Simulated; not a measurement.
# What r²SCAN and HSE06 cost for Pb32Se31

The system is a supercell of composition Pb32Se31 with a charge of +1 per cell. A run at the HSE06 level (63 atoms, 1×1×1 shifted k mesh) took 3.0 min, on one NVIDIA GB300 GPU and 8 threads of an Arm Neoverse V2. Every run below took under five minutes.

Cell: 63 atoms, edges of 12.200 Å, angles of 90°, 28.82 Å³ per atom. Single points with forces, populations and analysis of states, run with an electronic-structure code. Settings: a 1×1×1 shifted k mesh; spin-polarised; symmetry off. Each run used one NVIDIA GB300 GPU and 8 threads of an Arm Neoverse V2.

| Method | Basis | Gap (eV) | Largest force (eV/Å) | Net moment (μB) | Wall time |
| --- | --- | --- | --- | --- | --- |
| r²SCAN | PAW, 500 eV | 0.33 | 0.110 | 1.00 | 18 s |
| HSE06 | PAW, 420 eV | – | 0.085 | – | 3.0 min |

No cost ratio is given, since the runs differ in settings. At one k point in this cell, the results of HSE06 may be off.

The HSE06 run was launched with `dft run in.yaml --threads 8 --pin off --max-ram 118750MiB --runs-dir r --events-out ev --progress --plain --backend cuda --devices 0,`.

Each time is the wall time of a single run on a host shared with other jobs, which makes it rough. Other jobs may have used the GPU too. The program was a development build of December 2026, and later builds may differ in speed. With spin, its times can include a search for a lower state. Gaps lie between the cell's highest filled and lowest empty level on the k mesh. Results belong to these settings; their convergence is not shown here.
